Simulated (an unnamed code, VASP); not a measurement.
# PdZnF6 at 2 levels of theory: results, times and hardware

The system is a crystal of composition PdZnF6. A run at the r²SCAN level (8 atoms, 6×6×6 k mesh) needed 25 s in the unnamed code, on 2 threads of an Arm Neoverse N1.

Cell: 8 atoms, space group R-3, edges of 5.347 Å, angles of 54.2°, 11.68 Å³ per atom. Single points with forces, stress and bands on a path, computed with the unnamed code. Settings: a 6×6×6 k mesh; no spin polarisation. Each run used 2 threads of an Arm Neoverse N1.

| Method | Basis | Gap (eV) | Pressure (GPa) | Largest force (eV/Å) | Wall time |
| --- | --- | --- | --- | --- | --- |
| PBE | PAW, 420 eV | 1.79 | 7.6 | 0.225 | 10 s |
| r²SCAN | PAW, 500 eV | 2.21 | 1.4 | 0.015 | 25 s |

No ratio is drawn from the two times, since the runs differ in settings.

Starting cell: 8 atoms, space group R-3, edges of 4.868, 4.868 and 5.388 Å, angles of 63.1°, 116.9° and 120°, 11.79 Å³ per atom. Relaxation of cell and atoms, computed with VASP 6.6.1. Settings: plane waves to 660 eV with PAW (F, Pd, Zn); a 5×5×5 k mesh; no spin polarisation. r²SCAN result: relaxed volume 11.93 Å³/atom, gap 2.15 eV.

The r²SCAN (unnamed code) run was launched with `dft run input.yaml --threads 2 --pin off --max-ram 3686MiB --backend cpu --events-out ev --progress --plain --runs-dir out`.

Times are wall-clock times, each measured once on a host shared with other jobs, which makes it rough. The times of the unnamed code are those of a development build of December 2026. Gaps are read on the k mesh, which can miss the band edges. Results belong to these settings; their convergence is not shown here.
